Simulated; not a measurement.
# The cost of calculations on W16H2Se32O

The system is a slab of composition W16H2Se32O. A run at the HSE06-D3(BJ) level (51 atoms, 1×1×1 k mesh) finished in 22 s, on one NVIDIA H100 GPU and 4 threads of an AMD EPYC 7R13 (Zen 3). Every run below took under a minute.

Cell: 51 atoms, edges of 13.128, 13.128 and 18.840 Å, angles of 90°, 90° and 120°. Single points, run with an electronic-structure code. Settings: a 1×1×1 k mesh; no spin polarisation. Hardware for each run: one NVIDIA H100 GPU and 4 threads of an AMD EPYC 7R13 (Zen 3).

| Method | Basis | Gap (eV) | Largest force (eV/Å) | Wall time | Notes |
| --- | --- | --- | --- | --- | --- |
| PBE | PAW, 420 eV | 2.33 | 0.113 | 5.5 s | also forces |
| r²SCAN | PAW, 500 eV | 2.48 | 0.578 | 7.1 s | also forces |
| HSE06-D3(BJ) | PAW, 420 eV | 2.93 | – | 22 s |  |

No ratio to PBE is drawn for r²SCAN or HSE06-D3(BJ), since the runs differ in settings. From PBE to HSE06-D3(BJ) the gap goes from 2.33 to 2.93 eV.

Times are wall-clock times, each measured once on a shared host, where other jobs can slow it. Other jobs may have used the GPU too. The program was a development build of December 2026, and later builds may differ in speed. Gaps lie between the cell's highest filled and lowest empty level on the k mesh. The results hold for the settings shown, and need not be converged.
